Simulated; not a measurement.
# What PBE and MP2 cost for Ti2F6

Ti2F6 has 8 atoms, and is taken here as neutral and with spin multiplicity 1. A run at the MP2/def2-TZVP level (276 basis functions) took 15 s, on 4 threads of an AMD EPYC 7B13 (Zen 3), building on an earlier run. Every run below took under a minute.

Neighbour distances: Ti–Ti 2.86 Å, Ti–F 1.75 Å. Single points, computed with an electronic-structure code. Settings: def2-TZVP (276 functions); no search from other starts; started from an earlier run. Hardware for each run: 4 threads of an AMD EPYC 7B13 (Zen 3).

| Method | Energy (hartree) | Correlation energy (hartree) | HOMO–LUMO gap (eV) | Wall time | Notes |
| --- | --- | --- | --- | --- | --- |
| PBE-D4 | −2297.74891 | – | 1.83 | 3.5 s | also forces |
| r²SCAN-D4 | −2298.43098 | – | 2.22 | 5.5 s |  |
| HF | −2294.10271 | – | 10.35 | 4.5 s |  |
| BHLYP-D4 | −2298.39315 | – | 6.37 | 6.5 s |  |
| PBE0-D4 | −2297.72702 | – | 4.23 | 6.0 s |  |
| r²SCAN0-D4 | −2298.25063 | – | 4.49 | 8.0 s |  |
| MP2 | −2296.37961 | −2.27687 | – | 15 s | 16 frozen orbitals |

No ratio to PBE-D4 is drawn for the higher levels, since the runs differ in settings.

The MP2 run was launched with `dft run in.yaml --threads 4 --pin off --events-out ev --progress --plain --max-ram 4787MiB`.

Each time is the wall time of a single run on a shared host, where other jobs can slow it. The times of the program are those of a development build of December 2026. Results belong to these settings; their convergence is not shown here.
